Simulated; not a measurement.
How long does CCSD(T) take for C4H9N?

C4H9N (SMILES CN1CCC1) has 14 atoms, and is taken here as neutral and with spin multiplicity 1. A run at the CCSD(T)/def2-TZVPP level (281 basis functions) finished in 4.4 min, on 4 threads of an Arm Neoverse V2. Every run below took under five minutes.

Neighbour distances: C–N 1.43 to 1.46 Å, C–C 1.54 Å, C–H 1.09 to 1.11 Å. Single points, run with an electronic-structure code. Hardware for each run: 4 threads of an Arm Neoverse V2.

Method     Basis                       Energy (hartree)  Correlation energy (hartree)  HOMO–LUMO gap (eV)  Dipole (D)  Wall time  Notes
PBE-D4     def2-TZVPP (281 functions)  −212.35083        –                             5.44                0.62        3.0 s      also forces
r²SCAN-D4  def2-TZVPP (281 functions)  −212.49835        –                             6.36                0.67        6.0 s      also forces
B3LYP-D4   def2-TZVPP (281 functions)  −212.65158        –                             7.06                0.71        5.5 s      also forces
PBE0-D4    def2-TZVPP (281 functions)  −212.38065        –                             7.60                –           3.1 s
ωB97X-V    def2-TZVPP (281 functions)  −212.57105        –                             11.86               –           8.5 s
B2PLYP     def2-TZVPP (281 functions)  −212.43169        –                             –                   –           6.5 s      5 frozen orbitals
MP2        def2-QZVPP (555 functions)  −212.15603        −0.95443                      –                   –           36 s       5 frozen orbitals
CCSD(T)    def2-TZVPP (281 functions)  −212.17303        −0.98143                      –                   –           4.4 min    5 frozen orbitals

At the same numerical settings on the same kind of machine, r²SCAN-D4/def2-TZVPP took about 2.0 times as long as PBE-D4/def2-TZVPP, and B3LYP-D4/def2-TZVPP about 1.8 times. No ratio to PBE-D4/def2-TZVPP is drawn for the other higher levels, since the runs differ in settings.

The CCSD(T)/def2-TZVPP run was launched with:
    dft run in.yaml --threads 4 --pin off --events-out ev --progress --plain --max-ram 10444MiB

Each time is the wall time of a single run on a shared host, where other jobs can slow it. The program was a development build of December 2026, and later builds may differ in speed. Unless noted, its times include a search for a lower state from other starts. Results belong to these settings; their convergence is not shown here.
